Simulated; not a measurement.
# C2H3F2O at 2 levels of theory: results, times and hardware

C2H3F2O (SMILES F.[O+]#CCF) has 8 atoms, and is taken here with a charge of +1 and with spin multiplicity 1. A run at the r²SCAN-D4/def2-SVP level (85 basis functions) took 4.2 s, on 1 thread of an AMD EPYC (Zen 3).

Neighbour distances include: C–F 1.35 Å, C–O 1.11 Å, C–C 1.43 Å, F–H 0.94 Å. No bond of normal length joins C2H2FO and HF, which come within 2.22 Å. Single points, computed with an electronic-structure code. Each one ran with 1 thread of an AMD EPYC (Zen 3).

| Method | Basis | Energy (hartree) | Wall time | Notes |
| --- | --- | --- | --- | --- |
| r²SCAN-D4 | def2-SVP (85 functions) | −352.12895 | 4.2 s | no search from other starts |
| HF | STO-3G (28 functions) | −346.14408 | 0.54 s |  |

No ratio is drawn from the two times, since the runs differ in settings.

The r²SCAN-D4/def2-SVP run was launched with `dft run input.yaml --threads 1 --pin off --max-ram 2610MiB --events-out events.jsonl --progress --plain --runs-dir runs`.

Each time is the wall time of a single run on a shared host, where other jobs can slow it. The program was a development build of December 2026, and later builds may differ in speed. Unless noted, its times include a search for a lower state from other starts. Results belong to these settings; their convergence is not shown here.
